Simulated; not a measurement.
The cost of calculations on C5H5FN2

C5H5FN2 (SMILES Cc1cnc(F)nc1) has 13 atoms, and is taken here as neutral and with spin multiplicity 1. A run at the CCSD(T)/def2-SVP level (137 basis functions) needed 50 s, on 2 threads of an Arm Neoverse V2. Every run below took under a minute.

Neighbour distances: C–F 1.33 Å, C–N 1.33 to 1.34 Å, C–C 1.41 to 1.50 Å, C–H 1.11 Å. Single points, run with an electronic-structure code. Hardware for each run: 2 threads of an Arm Neoverse V2.

Method   Basis                       Energy (hartree)  Correlation energy (hartree)  Wall time  Notes
MP2      def2-TZVPP (318 functions)  −402.16968        −1.42819                      15 s       8 frozen orbitals
CCSD(T)  def2-SVP (137 functions)    −401.51591        −1.23624                      50 s       8 frozen orbitals

No ratio is drawn from the two times, since the runs differ in settings.

Another geometry was used too. Neighbour distances: C–F 1.33 Å, C–N 1.31 to 1.32 Å, C–C 1.39 to 1.49 Å, C–H 1.08 to 1.09 Å. Single point, computed with an electronic-structure code. Settings: def2-SVP (137 functions); no search from other starts. r²SCAN-D4 took 3.0 s on 2 threads of an Arm Neoverse V2. Result: energy −402.37688 hartree, HOMO–LUMO gap 4.09 eV.

The CCSD(T)/def2-SVP run was launched with:
    dft run input.yaml --threads 2 --pin off --max-ram 5220MiB --events-out events.jsonl --progress --plain --runs-dir runs

Each time is the wall time of a single run on a host shared with other jobs, which makes it rough. The times of the program are those of a development build of December 2026. Unless noted, its times include a search for a lower state from other starts. The results hold for the settings shown, and need not be converged.
